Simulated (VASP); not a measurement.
# SbP: results and run times by method

The system is a crystal of composition SbP. A run at the r²SCAN level (2 atoms, 12×12×10 k mesh) needed 4.3 min in VASP, with 1 MPI rank on an AMD EPYC (Zen 5). Every run below took under five minutes.

Cell: 2 atoms, space group P3m1, edges of 3.768, 3.768 and 4.633 Å, angles of 90°, 90° and 120°, 28.47 Å³ per atom. Single points with forces and stress, computed with VASP 6.6.1. Settings: a 12×12×10 k mesh; no spin polarisation. Each one ran with 1 MPI rank on an AMD EPYC (Zen 5).
- PBE (plane waves to 500 eV with PAW (P, Sb); also fields on a grid): 58 s; no gap, pressure 0.1 GPa, largest force 0.047 eV/Å
- r²SCAN (plane waves to 550 eV with PAW (P, Sb)): 4.3 min; no gap, pressure −0.9 GPa, largest force 0.222 eV/Å

No cost ratio is given, since the runs differ in settings. The time of r²SCAN includes a first step with PBE, which took 57 s.

Each step of the r²SCAN run was launched with `mpirun -np 1 vasp_std > vasp.out`.

Each time is the wall time of a single run on a shared host, where other jobs can slow it. The results hold for the settings shown, and need not be converged.
